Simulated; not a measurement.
# GeAsH5 at 12 levels of theory: results, times and hardware

GeAsH5 has 7 atoms, and is taken here as neutral and with spin multiplicity 1. A run at the CCSD(T)/def2-TZVPP level (166 basis functions) took 59 s, on 2 threads of an Arm Neoverse V1.

Neighbour distances: Ge–As 2.92 Å, As–H 1.53 to 1.67 Å, Ge–H 1.58 to 1.77 Å. Single points, run with an electronic-structure code. Each run used 2 threads of an Arm Neoverse V1.

| Method | Basis | Energy (hartree) | Correlation energy (hartree) | HOMO–LUMO gap (eV) | Wall time | Notes |
| --- | --- | --- | --- | --- | --- | --- |
| LDA | def2-TZVPP (166 functions) | −4309.32427 | – | – | 1.1 s |  |
| PBE-D4 | def2-TZVPP (166 functions) | −4315.16424 | – | – | 2.0 s |  |
| B97M-V | def2-TZVPP (166 functions) | −4315.01792 | – | – | 9.5 s |  |
| r²SCAN-D4 | def2-TZVPP (166 functions) | −4315.79737 | – | – | 3.9 s |  |
| HF | STO-3G (41 functions) | −4263.81854 | – | – | 0.20 s |  |
| B3LYP-D4 | def2-TZVPP (166 functions) | −4315.92510 | – | – | 3.0 s |  |
| PBE0-D4 | def2-TZVPP (166 functions) | −4315.28134 | – | 4.48 | 2.9 s |  |
| ωB97M-V | def2-TZVPP (166 functions) | −4315.55162 | – | – | 11 s |  |
| B2PLYP | def2-TZVPP (166 functions) | −4315.06541 | – | – | 5.5 s | 18 frozen orbitals |
| MP2 | def2-QZVPP (328 functions) | −4313.58336 | −1.09951 | – | 20 s | 18 frozen orbitals |
| RPA@PBE | def2-TZVPP (166 functions) | −4313.24817 | −0.90617 | – | 4.0 s | 18 frozen orbitals |
| CCSD(T) | def2-TZVPP (166 functions) | −4312.99564 | −0.59970 | – | 59 s | 18 frozen orbitals |

At the same numerical settings on the same kind of machine, B2PLYP/def2-TZVPP took about 2.8 times as long as PBE-D4/def2-TZVPP, RPA@PBE/def2-TZVPP about 2.0 times and CCSD(T)/def2-TZVPP about 29 times. No ratio to PBE-D4/def2-TZVPP is drawn for MP2/def2-QZVPP, since the runs differ in settings.

The CCSD(T)/def2-TZVPP run was launched with `dft run in.yaml --threads 2 --pin off --events-out ev --progress --plain --max-ram 4352MiB`.

Each time is the wall time of a single run on a shared host, where other jobs can slow it. The program was a development build of December 2026, and later builds may differ in speed. Unless noted, its times include a search for a lower state from other starts. The results hold for the settings shown, and need not be converged.
